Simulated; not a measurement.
C2H3ClSi at 6 levels of theory: results, times and hardware

C2H3ClSi has 7 atoms, and is taken here as neutral and with spin multiplicity 1. A run at the CCSD(T)/def2-TZVPP level (188 basis functions) needed 52 s, on 2 threads of an Arm Neoverse V2. Every run below took under a minute.

Neighbour distances include: Si–Cl 2.52 Å, C–Cl 1.81 Å, Si–C 1.87 to 1.92 Å, C–C 1.49 Å. Single points, computed with an electronic-structure code. Settings: def2-TZVPP (188 functions). Hardware for each run: 2 threads of an Arm Neoverse V2.

Method     Energy (hartree)  Correlation energy (hartree)  HOMO–LUMO gap (eV)  Wall time  Notes
PBE-D4     −827.25143        –                             –                   2.4 s
r²SCAN-D4  −827.57519        –                             –                   5.5 s
B3LYP-D4   −827.72463        –                             –                   3.1 s
PBE0-D4    −827.31906        –                             4.97                3.3 s
ωB97M-V    −827.60714        –                             –                   11 s
CCSD(T)    −826.56844        −0.69845                      –                   52 s       12 frozen orbitals

At the same numerical settings on the same kind of machine, r²SCAN-D4 took about 2.3 times as long as PBE-D4, ωB97M-V about 4.4 times and CCSD(T) about 21 times.

The CCSD(T) run was launched with:
    dft run in.yaml --threads 2 --pin off --events-out ev --progress --plain --max-ram 4352MiB

Each time is the wall time of a single run on a shared host, where other jobs can slow it. The program was a development build of December 2026, and later builds may differ in speed. Unless noted, its times include a search for a lower state from other starts. The results hold for the settings shown, and need not be converged.
